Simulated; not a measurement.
How long does CCSD(T) take for SnCl2?

SnCl2 has 3 atoms, and is taken here as neutral and with spin multiplicity 5, which need not be its ground state. A run at the CCSD(T)/def2-TZVPP level (134 basis functions) took 10 s, on 4 threads of an Arm Neoverse V2, building on an earlier run.

Neighbour distances: Sn–Cl 2.64 Å. Single points, run with an electronic-structure code. Settings: unrestricted; core potential; started from an earlier run. Each run used 4 threads of an Arm Neoverse V2.

Method      Basis                       Energy (hartree)  Correlation energy (hartree)  Wall time  Notes
BLYP-D4     def2-TZVP (124 functions)   −1134.53083       –                             1.6 s      no search from other starts
PBE-D4      def2-TZVP (124 functions)   −1134.20467       –                             1.2 s      no search from other starts
r²SCAN-D4   def2-TZVP (124 functions)   −1134.59828       –                             3.5 s      no search from other starts
PBE0-D4     def2-TZVP (124 functions)   −1134.27600       –                             8.5 s
r²SCANh-D4  def2-TZVP (124 functions)   −1134.58169       –                             3.8 s      no search from other starts
ωB97X-V     def2-TZVP (124 functions)   −1134.38850       –                             13 s       no search from other starts
PBE-QIDH    def2-TZVP (124 functions)   −1133.89402       –                             3.6 s      14 frozen orbitals; no search from other starts
MP2         def2-TZVP (124 functions)   −1132.87018       −0.61578                      1.5 s      14 frozen orbitals; no search from other starts
RPA@PBE     def2-TZVP (124 functions)   −1133.19841       −1.01007                      2.3 s      14 frozen orbitals; no search from other starts
CCSD(T)     def2-TZVPP (134 functions)  −1132.93812       −0.68361                      10 s       14 frozen orbitals; no search from other starts

No ratio to PBE-D4/def2-TZVP is drawn for the higher levels, because of different settings or a start from an earlier run.

The CCSD(T)/def2-TZVPP run was launched with:
    dft run in.yaml --threads 4 --pin off --events-out ev --progress --plain --max-ram 3916MiB

Times are wall-clock times, each measured once on a shared host, where other jobs can slow it. The program was a development build of December 2026, and later builds may differ in speed. Unless noted, its times include a search for a lower state from other starts. The results hold for the settings shown, and need not be converged.
